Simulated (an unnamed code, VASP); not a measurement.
# K2CO3 at 2 levels of theory: results, times and hardware

The system is a crystal of composition K2CO3. A relaxation of cell and atoms at the r²SCAN+rVV10 level (6 atoms, 10×10×10 k mesh) took 3.0 min in the unnamed code, on 2 threads of an Arm Neoverse V2.

Starting cell: 6 atoms, space group Immm, edges of 6.342 Å, angles of 157.6°, 131° and 54.5°, 12.16 Å³ per atom. Relaxation of cell and atoms, run with the unnamed code. Further output: fields on a grid. Settings: plane waves to 500 eV with PAW; a 10×10×10 k mesh; no spin polarisation. r²SCAN+rVV10 took 3.0 min on 2 threads of an Arm Neoverse V2. Result: relaxed volume 12.03 Å³/atom, no gap.

The cell is the same as at the start above. Single point with forces and stress, computed with VASP 6.6.1. Settings: plane waves to 600 eV with PAW (C, K_sv, O); an 8×8×8 k mesh; no spin polarisation; PBEsol with 1 MPI rank on an Intel Xeon Platinum 8559C (Emerald Rapids). Result: no gap, pressure 0.9 GPa, largest force 0.104 eV/Å.

The r²SCAN+rVV10 run was launched with `dft run input.yaml --threads 2 --pin off --max-ram 2211MiB --backend cpu --events-out ev --progress --plain --runs-dir out`.

Each time is the wall time of a single run on a host shared with other jobs, which makes it rough. The times of the unnamed code are those of a development build of December 2026. Results belong to these settings; their convergence is not shown here.
